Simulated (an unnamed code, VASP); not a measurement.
Zn13Si10S13 at 2 levels of theory: results, times and hardware

The system is an interface cell of composition Zn13Si10S13. A run at the HSE06 level (36 atoms, 4×3×1 k mesh) took 38 s in the unnamed code, on one NVIDIA GB300 GPU and 8 threads of an Arm Neoverse V2.

Cell: 36 atoms, edges of 3.787, 5.356 and 34.340 Å, angles of 90°. Single point with forces, populations and analysis of states, run with the unnamed code. Settings: plane waves to 420 eV with PAW; a 4×3×1 k mesh; no spin polarisation. HSE06 took 38 s on one NVIDIA GB300 GPU and 8 threads of an Arm Neoverse V2. Result: gap 1.49 eV, largest force 0.266 eV/Å.

The cell is the same as above. Single point with forces, stress and fields on a grid, run with VASP 6.6.1. Settings: plane waves to 400 eV with PAW (S, Si, Zn); a 6×4×1 k mesh; no spin polarisation; PBEsol. Result: gap 0.77 eV, largest force 0.017 eV/Å.

The HSE06 run was launched with:
    dft run in.yaml --threads 8 --pin off --max-ram 118750MiB --runs-dir r --events-out ev --progress --plain --backend cuda --devices 0,

Each time is the wall time of a single run on a shared host, where other jobs can slow it. Other jobs may have used the GPU too. The unnamed code was a development build of December 2026, and later builds may differ in speed. Gaps lie between the cell's highest filled and lowest empty level on the k mesh. Results belong to these settings; their convergence is not shown here.
